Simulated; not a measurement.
What r²SCAN and PBE0 cost for C3H6CaO

C3H6CaO has 11 atoms, and is taken here as neutral and with spin multiplicity 3, which need not be its ground state. A run at the PBE0/def2-TZVPD level (241 basis functions) took 33 s, on 2 threads of an Arm Neoverse V1.

Neighbour distances include: Ca–O 2.17 Å, Ca–C 2.60 to 2.65 Å, C–O 1.30 Å, C–C 1.39 to 1.51 Å. Single point, run with an electronic-structure code. Settings: def2-TZVPD (241 functions); unrestricted. PBE0 took 33 s on 2 threads of an Arm Neoverse V1. Result: energy −870.29915 hartree.

Another geometry was used too. Neighbour distances include: Ca–O 1.97 Å, Ca–C 2.29 to 2.51 Å, C–O 1.29 Å, C–C 1.36 to 1.52 Å. Single point, computed with an electronic-structure code. Settings: def2-SVP (110 functions); unrestricted; no search from other starts. r²SCAN-D4 took 7.5 s on 2 threads of an Arm Neoverse V1. Result: energy −870.21579 hartree.

The PBE0/def2-TZVPD run was launched with:
    dft run input.yaml --threads 2 --pin off --max-ram 4350MiB --events-out events.jsonl --progress --plain --runs-dir runs

Each time is the wall time of a single run on a host shared with other jobs, which makes it rough. The program was a development build of December 2026, and later builds may differ in speed. Unless noted, its times include a search for a lower state from other starts. The results hold for the settings shown, and need not be converged.
